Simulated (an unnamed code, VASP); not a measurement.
Ba2IBrF2: results and run times by method

The system is a crystal of composition Ba2IBrF2. A run at the HSE06 level (6 atoms, 4×4×2 k mesh) finished in 44 s in the unnamed code, on 4 threads of an Intel Xeon 6975P-C (Granite Rapids).

Cell: 6 atoms, space group P4mm, edges of 4.570, 4.570 and 7.995 Å, angles of 90°, 27.83 Å³ per atom. Single points with forces, stress and fields on a grid, computed with the unnamed code. Settings: no spin polarisation.

Method  Basis        k mesh  Gap (eV)  Pressure (GPa)  Largest force (eV/Å)  Wall time  Hardware                                        Notes
PBE     PAW, 420 eV  4×4×2   4.41      0.9             0.083                 4.2 s      4 threads, Arm Neoverse N1
r²SCAN  PAW, 500 eV  6×6×4   4.90      0.0             0.004                 5.7 s      4 threads, Intel Xeon 6975P-C (Granite Rapids)  also bands on a path
HF      PAW, 420 eV  4×4×2   11.77     4.1             0.126                 54 s       4 threads, Intel Xeon 6975P-C (Granite Rapids)  also bands on a path
HSE06   PAW, 420 eV  4×4×2   5.48      0.2             0.030                 44 s       4 threads, Intel Xeon 6975P-C (Granite Rapids)  also bands on a path
PBE0    PAW, 420 eV  4×4×2   6.19      0.1             0.028                 44 s       4 threads, Intel Xeon 6975P-C (Granite Rapids)  also bands on a path

On like hardware and at like settings, PBE0 took about 0.81 times as long as HF. A ratio under one can come from fewer iterations or a quieter host. From PBE to HSE06 the gap goes from 4.41 to 5.48 eV.

Starting cell: 6 atoms, space group P4mm, edges of 4.623, 4.623 and 7.991 Å, angles of 90°, 28.47 Å³ per atom. Relaxations of cell and atoms, computed with VASP 6.6.1. Settings: no spin polarisation.

Method         Basis                          k mesh  Relaxed volume (Å³/atom)  Gap (eV)
PBEsol-D3(BJ)  PAW (Ba_sv, Br, F, I), 600 eV  4×4×2   25.70                     4.05
r²SCAN         PAW (Ba_sv, Br, F, I), 660 eV  6×6×4   28.03                     4.92

The HSE06 run was launched with:
    dft run input.yaml --threads 4 --pin off --max-ram 5529MiB --backend cpu --events-out ev --progress --plain --runs-dir out

Times are wall-clock times, each measured once on a shared host, where other jobs can slow it. The times of the unnamed code are those of a development build of December 2026. Gaps are read on the k mesh, which can miss the band edges. The results hold for the settings shown, and need not be converged.
